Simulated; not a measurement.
# What PBE and CCSD(T) cost for Sn2O4

Sn2O4 has 6 atoms, and is taken here with a charge of +1 and with spin multiplicity 2. A run at the CCSD(T)/def2-SVP level (108 basis functions) needed 27 s, on 4 threads of an Intel Xeon Platinum 8581C (Emerald Rapids), building on an earlier run. Every run below took under a minute.

Neighbour distances: Sn–O 2.01 to 2.23 Å, O–O 1.35 Å. Single points, computed with an electronic-structure code. Settings: unrestricted; no search from other starts. Each run used 4 threads of an Intel Xeon Platinum 8581C (Emerald Rapids).

| Method | Basis | Energy (hartree) | Correlation energy (hartree) | Wall time | Notes |
| --- | --- | --- | --- | --- | --- |
| PBE-D4 | def2-TZVP (224 functions) | −729.02894 | – | 2.3 s | core potential; started from an earlier run; also forces |
| r²SCAN-D4 | def2-TZVP (224 functions) | −729.31959 | – | 3.8 s | core potential; started from an earlier run |
| HF | STO-3G (74 functions) | −12221.76926 | – | 1.6 s |  |
| B3LYP-D4 | def2-TZVP (224 functions) | −729.44893 | – | 3.9 s | core potential; started from an earlier run |
| PBE0-D4 | def2-TZVP (224 functions) | −728.98792 | – | 4.8 s | core potential; started from an earlier run |
| ωB97X-V | def2-TZVP (224 functions) | −729.13628 | – | 8.0 s | core potential; started from an earlier run |
| MP2 | def2-TZVP (224 functions) | −727.43846 | −1.51742 | 5.5 s | 12 frozen orbitals; core potential; started from an earlier run |
| RPA@PBE | def2-TZVP (224 functions) | −728.01772 | −2.22158 | 6.0 s | 12 frozen orbitals; core potential; started from an earlier run |
| CCSD(T) | def2-SVP (108 functions) | −726.48235 | −0.96318 | 27 s | 12 frozen orbitals; core potential; started from an earlier run |

No ratio to PBE-D4/def2-TZVP is drawn for the higher levels, since the runs differ in settings.

The CCSD(T)/def2-SVP run was launched with `dft run in.yaml --threads 4 --pin off --events-out ev --progress --plain --max-ram 4787MiB`.

Times are wall-clock times, each measured once on a host shared with other jobs, which makes it rough. The program was a development build of December 2026, and later builds may differ in speed. The results hold for the settings shown, and need not be converged.
